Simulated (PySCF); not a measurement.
# What PBE and CCSD(T) cost for NbSiNH4F4

NbSiNH4F4 has 11 atoms, and is taken here as neutral and with spin multiplicity 1. A run at the CCSD(T)/def2-SVP level (139 basis functions) needed 2.7 min in PySCF, on 2 threads of an AMD EPYC 9R45 (Zen 5).

Neighbour distances include: Nb–Si 3.34 Å, Nb–F 1.85 to 1.88 Å, Nb–N 1.94 Å, Si–N 1.76 Å. Single points, computed with PySCF 2.14.0. Settings: density fitting; core potential. Each run used 2 threads of an AMD EPYC 9R45 (Zen 5).

| Method | Basis | Energy (hartree) | Correlation energy (hartree) | HOMO–LUMO gap (eV) | Dipole (D) | Wall time | Notes |
| --- | --- | --- | --- | --- | --- | --- | --- |
| PBE-D4 | def2-TZVPP (309 functions) | −802.99261 | – | 3.53 | 1.93 | 24 s |  |
| SVWN5 | def2-TZVPP (309 functions) | −799.31894 | – | 3.43 | 2.09 | 18 s |  |
| r²SCAN-D4 | def2-TZVPP (309 functions) | −803.37661 | – | 3.93 | 1.99 | 41 s |  |
| B3LYP-D4 | def2-TZVPP (309 functions) | −803.60628 | – | 5.26 | 2.11 | 16 s |  |
| PBE0-D4 | def2-TZVPP (309 functions) | −802.96690 | – | 5.72 | 2.09 | 16 s |  |
| ωB97M-V | def2-TZVPP (309 functions) | −803.31247 | – | 10.21 | 1.99 | 98 s |  |
| B2PLYP | def2-TZVPP (309 functions) | −803.09237 | – | – | – | 17 s | 10 frozen orbitals |
| MP2 | def2-TZVPP (309 functions) | −802.16107 | −1.80547 | – | – | 5.7 s | 10 frozen orbitals |
| CCSD(T) | def2-SVP (139 functions) | −801.05254 | −1.40131 | – | – | 2.7 min | 10 frozen orbitals |

With matching settings and hardware, ωB97M-V/def2-TZVPP took about 4.1 times as long as PBE-D4/def2-TZVPP, B2PLYP/def2-TZVPP about 0.72 times and MP2/def2-TZVPP about 0.24 times. A ratio under one can come from fewer iterations or a quieter host. No ratio to PBE-D4/def2-TZVPP is drawn for CCSD(T)/def2-SVP, since the runs differ in settings.

The CCSD(T)/def2-SVP run was launched with `python input.py`.

Times are wall-clock times, each measured once on a shared host, where other jobs can slow it. Results belong to these settings; their convergence is not shown here.
